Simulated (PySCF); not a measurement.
# What B3LYP and PBE0 cost for C6H10O3S

C6H10O3S (SMILES C=CC1CC(OC)S1(=O)=O) has 20 atoms, and is taken here as neutral and with spin multiplicity 1. An NMR calculation at the PBE0/pcSseg-1 level (227 basis functions) took 49 s in PySCF, on 1 thread of an Arm Neoverse V1. Every run below took under five minutes.

Neighbour distances include: S–O 1.44 Å, C–S 1.87 Å, C–O 1.38 to 1.41 Å, C–C 1.32 to 1.54 Å. NMR calculation, run with PySCF 2.14.0 (with in-house routines). Settings: 6-31G* (164 functions); density fitting. B3LYP took 73 s on 1 thread of an Intel Xeon at 2.5 GHz. Result: mean C shielding 106.1 ppm, mean H shielding 28.25 ppm, HOMO–LUMO gap 6.30 eV.

Another geometry was used too. Neighbour distances include: S–O 1.43 to 1.44 Å, C–S 1.87 to 1.88 Å, C–O 1.37 to 1.41 Å, C–C 1.32 to 1.53 Å. NMR calculation with field gradients, computed with PySCF 2.14.0 (with in-house routines). Settings: pcSseg-1 (227 functions); density fitting. PBE0 took 49 s on 1 thread of an Arm Neoverse V1. Result: mean C shielding 94.0 ppm, mean H shielding 27.46 ppm, HOMO–LUMO gap 6.63 eV.

Each time is the wall time of a single run on a shared host, where other jobs can slow it. Results belong to these settings; their convergence is not shown here.
